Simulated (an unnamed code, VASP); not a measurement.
# What PBE and r²SCAN cost for SmRu2

The system is a crystal of composition SmRu2. A run at the r²SCAN level (6 atoms, 4×4×4 k mesh) finished in 38 min in VASP, with 1 MPI rank on an Intel Xeon.

Starting cell: 6 atoms, space group Fd-3m, edges of 5.382 Å, angles of 60°, 18.38 Å³ per atom. Relaxation of cell and atoms, run with the unnamed code. Settings: plane waves to 690 eV with PAW (another set); an 8×8×8 k mesh; no spin polarisation; PBE. Result: relaxed volume 18.35 Å³/atom, no gap.

Another cell: 6 atoms, space group Fd-3m, edges of 5.360 Å, angles of 60°, 18.15 Å³ per atom. Single point with populations, run with VASP 6.6.1. Settings: plane waves to 800 eV with PAW (Ru_pv, Sm); a 4×4×4 k mesh; spin-polarised; total moment held. r²SCAN took 38 min with 1 MPI rank on an Intel Xeon. Result: pressure 9.0 GPa, net moment 2.70 μB.

The time of r²SCAN includes a first step with PBE, which took 20 min.

Each step of the r²SCAN run was launched with `mpirun -np 1 vasp_std > vasp.out`.

Each time is the wall time of a single run on a shared host, where other jobs can slow it. Some runs may not have reached the lowest state. The results hold for the settings shown, and need not be converged.
